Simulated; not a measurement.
# The cost of calculations on LiGe128

The system is a supercell of composition LiGe128 with a charge of −1 per cell. A run at the HSE06 level (129 atoms, 1×1×1 shifted k mesh) needed 4.1 min, on one NVIDIA GB200 GPU and 8 threads of an Arm Neoverse V2. Every run below took under five minutes.

Cell: 129 atoms, edges of 16.053 Å, angles of 60°, 22.68 Å³ per atom. Single points with forces, populations and analysis of states, computed with an electronic-structure code. Settings: a 1×1×1 shifted k mesh; no spin polarisation; symmetry off. Each one ran with one NVIDIA GB200 GPU and 8 threads of an Arm Neoverse V2.
- r²SCAN (plane waves to 500 eV with PAW): 15 s; gap 0.25 eV, largest force 0.054 eV/Å
- HSE06 (plane waves to 420 eV with PAW): 4.1 min; largest force 0.057 eV/Å

No ratio is drawn from the two times, since the runs differ in settings. At one k point in this cell, the results of HSE06 may be off.

The HSE06 run was launched with `dft run in.yaml --threads 8 --pin off --max-ram 118750MiB --runs-dir r --events-out ev --progress --plain --backend cuda --devices 0, --max-vram 170GiB`.

Each time is the wall time of a single run on a host shared with other jobs, which makes it rough. Other jobs may have used the GPU too. The program was a development build of December 2026, and later builds may differ in speed. Gaps lie between the cell's highest filled and lowest empty level on the k mesh. The results hold for the settings shown, and need not be converged.
